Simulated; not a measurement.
# Timings for C6H6B2: HF and r²SCAN

C6H6B2 (SMILES BB1C=CC=C1C#C) has 14 atoms, and is taken here as neutral and with spin multiplicity 1. A run at the r²SCAN-D4/def2-SVP level (142 basis functions) took 1.6 s, on 2 threads of an Intel Xeon 6975P-C (Granite Rapids). Every run below took under ten seconds.

Neighbour distances include: C–C 1.20 to 1.47 Å, B–C 1.58 to 1.61 Å, B–B 1.61 Å, C–H 1.05 to 1.08 Å. Single points, run with an electronic-structure code. Each one ran with 2 threads of an Intel Xeon 6975P-C (Granite Rapids).
- r²SCAN-D4 (def2-SVP, 142 functions; no search from other starts): 1.6 s; energy −281.39632 hartree, HOMO–LUMO gap 1.71 eV
- HF (STO-3G, 46 functions): 0.20 s; energy −276.48332 hartree

No cost ratio is given, since the runs differ in settings.

The r²SCAN-D4/def2-SVP run was launched with `dft run input.yaml --threads 2 --pin off --max-ram 5220MiB --events-out events.jsonl --progress --plain --runs-dir runs`.

Times are wall-clock times, each measured once on a host shared with other jobs, which makes it rough. The times of the program are those of a development build of December 2026. Unless noted, its times include a search for a lower state from other starts. The results hold for the settings shown, and need not be converged.
